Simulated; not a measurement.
# The cost of calculations on C2H6ClO2Sc

C2H6ClO2Sc has 12 atoms, and is taken here as neutral and with spin multiplicity 1. A run at the r²SCAN-D4/def2-SVP level (135 basis functions) finished in 4.2 s, on 2 threads of an Arm Neoverse V2.

Neighbour distances include: Sc–Cl 2.23 Å, Sc–O 1.79 Å, Sc–C 3.06 Å, C–O 1.40 Å. Single points, run with an electronic-structure code. Each one ran with 2 threads of an Arm Neoverse V2.
- r²SCAN-D4 (def2-SVP, 135 functions; no search from other starts): 4.2 s; energy −1450.77176 hartree, HOMO–LUMO gap 4.79 eV
- HF (STO-3G, 53 functions): 0.38 s; energy −1433.05396 hartree

No cost ratio is given, since the runs differ in settings.

The r²SCAN-D4/def2-SVP run was launched with `dft run input.yaml --threads 2 --pin off --max-ram 6090MiB --events-out events.jsonl --progress --plain --runs-dir runs`.

Times are wall-clock times, each measured once on a shared host, where other jobs can slow it. The program was a development build of December 2026, and later builds may differ in speed. Unless noted, its times include a search for a lower state from other starts. Results belong to these settings; their convergence is not shown here.
